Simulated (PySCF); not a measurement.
# How long does M06 take for C2H8F2GeS?

C2H8F2GeS (SMILES CSC.[F][GeH2][F]) has 14 atoms, and is taken here as neutral and with spin multiplicity 1. A run at the M06/def2-TZVPP level (326 basis functions) finished in 31 s in PySCF, on 1 thread of an Arm Neoverse V1. Every run below took under a minute.

Neighbour distances: Ge–F 1.76 Å, C–S 1.80 Å, Ge–H 1.52 Å, C–H 1.10 Å. No bond of normal length joins GeH2F2 and C2H6S, which come within 2.51 Å. Single points, run with PySCF 2.14.0 (with in-house routines). Settings: density fitting. Hardware for each run: 1 thread of an Arm Neoverse V1.

| Method | Basis | Energy (hartree) | HOMO–LUMO gap (eV) | Dipole (D) | Wall time | Notes |
| --- | --- | --- | --- | --- | --- | --- |
| M06 | def2-TZVPP (326 functions) | −2755.91350 | 7.08 | 3.79 | 31 s |  |
| TPSSh-D3(BJ) | pcseg-1 (141 functions) | −2755.66951 | 6.15 | 4.40 | 15 s | continuum solvent, acetonitrile |
| ωB97X-D3(BJ) | ma-def2-TZVP (281 functions) | −2756.16240 | 10.47 | 4.40 | 24 s | continuum solvent, dichloromethane |

No ratio to M06/def2-TZVPP is drawn for TPSSh-D3(BJ)/pcseg-1 or ωB97X-D3(BJ)/ma-def2-TZVP, since the runs differ in settings.

Each time is the wall time of a single run on a shared host, where other jobs can slow it. Results belong to these settings; their convergence is not shown here.
